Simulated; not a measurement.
# What HF and r²SCAN cost for C2InO2

C2InO2 has 5 atoms, and is taken here as neutral and with spin multiplicity 2. A run at the r²SCAN-D4/def2-SVP level (82 basis functions) needed 5.1 s, on 1 thread of an Arm Neoverse V1. Every run below took under ten seconds.

Neighbour distances: In–O 2.35 to 2.41 Å, In–C 2.66 Å, C–O 1.23 to 1.49 Å, C–C 1.35 Å. Single points, run with an electronic-structure code. Settings: unrestricted. Hardware for each run: 1 thread of an Arm Neoverse V1.
- r²SCAN-D4 (def2-SVP, 82 functions; no search from other starts; core potential): 5.1 s; energy −416.44952 hartree
- HF (STO-3G, 47 functions): 3.3 s; energy −5905.18418 hartree

No ratio is drawn from the two times, since the runs differ in settings.

The r²SCAN-D4/def2-SVP run was launched with `dft run input.yaml --threads 1 --pin off --max-ram 2610MiB --events-out events.jsonl --progress --plain --runs-dir runs`.

Times are wall-clock times, each measured once on a host shared with other jobs, which makes it rough. The program was a development build of December 2026, and later builds may differ in speed. Unless noted, its times include a search for a lower state from other starts. The results hold for the settings shown, and need not be converged.
